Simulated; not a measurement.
# TiSeF2: results and run times by method

The system is a crystal of composition TiSeF2. A run at the r²SCAN level (4 atoms, 12×12×6 k mesh) finished in 17 s, on 1 thread of an Intel Xeon Platinum 8488C (Sapphire Rapids). Every run below took under a minute.

Cell: 4 atoms, space group P6mm, edges of 3.761, 3.761 and 5.038 Å, angles of 90°, 90° and 120°, 15.43 Å³ per atom. Single points with forces and stress, run with an electronic-structure code. Settings: a 12×12×6 k mesh; no spin polarisation. Each one ran with 1 thread of an Intel Xeon Platinum 8488C (Sapphire Rapids).

| Method | Basis | Gap (eV) | Pressure (GPa) | Largest force (eV/Å) | Wall time | Notes |
| --- | --- | --- | --- | --- | --- | --- |
| PBE | PAW, 420 eV | 0.79 | 0.0 | 0.001 | 56 s | also bands on a path, DOS, Bader charges, populations and fields on a grid |
| r²SCAN | PAW, 500 eV | 0.89 | −3.3 | 0.179 | 17 s |  |

No ratio is drawn from the two times, since the runs differ in settings.

The r²SCAN run was launched with `dft run input.yaml --threads 1 --pin off --max-ram 2560MiB --backend cpu --events-out ev --progress --plain --runs-dir out`.

Times are wall-clock times, each measured once on a shared host, where other jobs can slow it. The times of the program are those of a development build of December 2026. Gaps are read on the k mesh, which can miss the band edges. Results belong to these settings; their convergence is not shown here.
